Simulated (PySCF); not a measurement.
# What CAM-B3LYP and PBE0 cost for GaHF

GaHF (SMILES F.[Ga+]) has 3 atoms, and is taken here with a charge of +1 and with spin multiplicity 1. An NMR calculation at the PBE0/pcSseg-3 level (196 basis functions) finished in 25 s in PySCF, on 1 thread of an Arm Neoverse N1. Every run below took under a minute.

Neighbour distances: F–H 0.93 Å. No bond of normal length joins Ga and HF, which come within 2.37 Å. TDDFT calculation with polarisability, run with PySCF 2.14.0 (with in-house routines). Settings: def2-TZVPD (103 functions); density fitting. CAM-B3LYP (6 singlets and 2 triplets) took 5.3 s on 1 thread of an Arm Neoverse N1. Result: lowest singlet excitation 8.14 eV, HOMO–LUMO gap 10.69 eV.

The geometry is the same as above. NMR calculation with field gradients, computed with PySCF 2.14.0 (with in-house routines). Settings: pcSseg-3 (196 functions); density fitting. PBE0 took 25 s on 1 thread of an Arm Neoverse N1. Result: mean H shielding 25.44 ppm, HOMO–LUMO gap 8.28 eV.

Each time is the wall time of a single run on a shared host, where other jobs can slow it. The results hold for the settings shown, and need not be converged.
